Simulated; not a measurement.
# What PBE and HSE06 cost for Ta3Cu

The system is a crystal of composition Ta3Cu. A run at the HSE06 level (4 atoms, 5×5×5 k mesh) needed 61 s, on 2 threads of an Intel Xeon Platinum 8259CL (Cascade Lake). Every run below took under five minutes.

Cell: 4 atoms, space group I4/mmm, edges of 5.076 Å, angles of 133.4°, 133.4° and 68°, 16.94 Å³ per atom. Single points with forces and stress, run with an electronic-structure code. Settings: no spin polarisation.

| Method | Basis | k mesh | Gap (eV) | Pressure (GPa) | Wall time | Hardware | Notes |
| --- | --- | --- | --- | --- | --- | --- | --- |
| LDA | all-electron LAPW | 9×9×9 | none | −11.3 | 85 s | 2 threads, Arm Neoverse V2 | also bands on a path |
| PBE | all-electron LAPW | 9×9×9 | none | 0.5 | 85 s | 2 threads, Arm Neoverse V2 | also bands on a path |
| r²SCAN | PAW, 500 eV | 9×9×9 | none | −2.8 | 16 s | 2 threads, Intel Xeon Platinum 8488C (Sapphire Rapids) | also bands on a path and band characters |
| HSE06 | PAW, 420 eV | 5×5×5 | none | −1.1 | 61 s | 2 threads, Intel Xeon Platinum 8259CL (Cascade Lake) | also DOS and fields on a grid |
| PBE0 | PAW, 420 eV | 5×5×5 | none | −0.8 | 92 s | 2 threads, Intel Xeon Platinum 8259CL (Cascade Lake) | also DOS |

No ratio to PBE is drawn for r²SCAN, HSE06 or PBE0, since the runs differ in hardware and settings.

The starting cell is the same as above. Relaxations of cell and atoms, run with an electronic-structure code. Settings: a 9×9×9 k mesh; no spin polarisation. Hardware for each run: 2 threads of an Arm Neoverse V2.

| Method | Basis | Relaxed volume (Å³/atom) | Gap (eV) | Wall time |
| --- | --- | --- | --- | --- |
| RPBE | PAW, 420 eV | 17.33 | none | 29 s |
| r²SCAN | PAW, 500 eV | 16.69 | none | 72 s |

No ratio is drawn from the two times, since the runs differ in settings.

The HSE06 run was launched with `dft run input.yaml --threads 2 --pin off --max-ram 5632MiB --backend cpu --events-out ev --progress --plain --runs-dir out`.

Each time is the wall time of a single run on a host shared with other jobs, which makes it rough. The program was a development build of December 2026, and later builds may differ in speed. Results belong to these settings; their convergence is not shown here.
